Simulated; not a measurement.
# How long does PBE0 take for VO4?

VO4 has 5 atoms, and is taken here with a charge of −3 and with spin multiplicity 3, which need not be its ground state. A run at the PBE0-D4/def2-TZVPD level (208 basis functions) finished in 59 s, on 4 threads of an Intel Xeon at 2.5 GHz. Every run below took under five minutes.

Neighbour distances: V–O 1.74 Å. Single points, run with an electronic-structure code. Settings: def2-TZVPD (208 functions); unrestricted; no search from other starts. Each one ran with 4 threads of an Intel Xeon at 2.5 GHz.
- PBE-D4 (started from an earlier run): 43 s; energy −1244.35888 hartree
- r²SCAN-D4 (started from an earlier run): 76 s; energy −1244.67695 hartree
- PBE0-D4: 59 s; energy −1244.26463 hartree

No ratio to PBE-D4 is drawn for r²SCAN-D4 or PBE0-D4, because of different settings or a start from an earlier run. The highest filled level lies above zero in at least one run, where the extra charge is then held only by the finite basis.

The PBE0-D4 run was launched with `dft run in.yaml --threads 4 --pin off --events-out ev --progress --plain --max-ram 3916MiB`.

Times are wall-clock times, each measured once on a shared host, where other jobs can slow it. The times of the program are those of a development build of December 2026. The results hold for the settings shown, and need not be converged.
